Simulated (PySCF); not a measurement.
# LaSF: results and run times by method

LaSF has 3 atoms, and is taken here with a charge of −1 and with spin multiplicity 1. A run at the r²SCAN level (63 basis functions) needed 2.5 s in PySCF, on 2 threads of an Arm Neoverse V1, building on an earlier run. Every run below took under ten seconds.

Neighbour distances: La–S 2.66 Å, La–F 2.26 Å. Single points with forces, computed with PySCF 2.14.0. Settings: La lcecp-0-SVP with ECP47, S def2-SVP, F def2-SVP (63 functions); density fitting; one f electron in the core, outside the multiplicity; started from an earlier run. Each run used 2 threads of an Arm Neoverse V1.

| Method | Energy (hartree) | HOMO–LUMO gap (eV) | Wall time |
| --- | --- | --- | --- |
| revPBE | −523.98031 | 0.73 | 2.2 s |
| r²SCAN | −523.99251 | 1.05 | 2.5 s |

No ratio is drawn from the two times, because of a start from an earlier run. The highest filled level lies above zero in at least one run, where the extra charge is then held only by the finite basis.

The r²SCAN run was launched with `OMP_NUM_THREADS=2 python run.py`.

Each time is the wall time of a single run on a shared host, where other jobs can slow it. The results hold for the settings shown, and need not be converged.
